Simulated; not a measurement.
# CBrClF2: results and run times by method

CBrClF2 has 5 atoms, and is taken here with a charge of +1 and with spin multiplicity 2. A run at the PBE0-D4/def2-SVP level (92 basis functions) finished in 3.4 s, on 4 threads of an Intel Xeon at 2.5 GHz (Skylake/Cascade Lake). Every run below took under a minute.

Neighbour distances: Br–Cl 2.70 Å, C–Br 2.00 Å, C–Cl 1.76 Å, C–F 1.28 Å. Single points, computed with an electronic-structure code. Settings: unrestricted. Each run used 4 threads of an Intel Xeon at 2.5 GHz (Skylake/Cascade Lake).

| Method | Basis | Energy (hartree) | Wall time | Notes |
| --- | --- | --- | --- | --- |
| LDA | def2-TZVPP | −3265.22859 | 10 s |  |
| PBE-D4 | def2-TZVPP | −3271.07247 | 13 s |  |
| r²SCAN-D4 | def2-TZVPP | −3271.71642 | 23 s |  |
| B3LYP-D4 | def2-TZVPP | −3271.89974 | 10 s |  |
| PBE0-D4 | def2-SVP (92 functions) | −3270.41695 | 3.4 s |  |
| ωB97M-V | def2-TZVPP | −3271.63106 | 30 s |  |
| B2PLYP | def2-TZVPP | −3271.20221 | 14 s | 17 frozen orbitals |

No ratio to PBE-D4/def2-TZVPP is drawn for the higher levels, because of different settings or searches for a lower state.

The PBE0-D4/def2-SVP run was launched with `dft run input.yaml --threads 4 --pin off --max-ram 10240MiB --backend cpu --events-out ev --progress --plain --runs-dir out`.

Each time is the wall time of a single run on a host shared with other jobs, which makes it rough. The times of the program are those of a development build of December 2026. Unless noted, its times include a search for a lower state from other starts. Results belong to these settings; their convergence is not shown here.
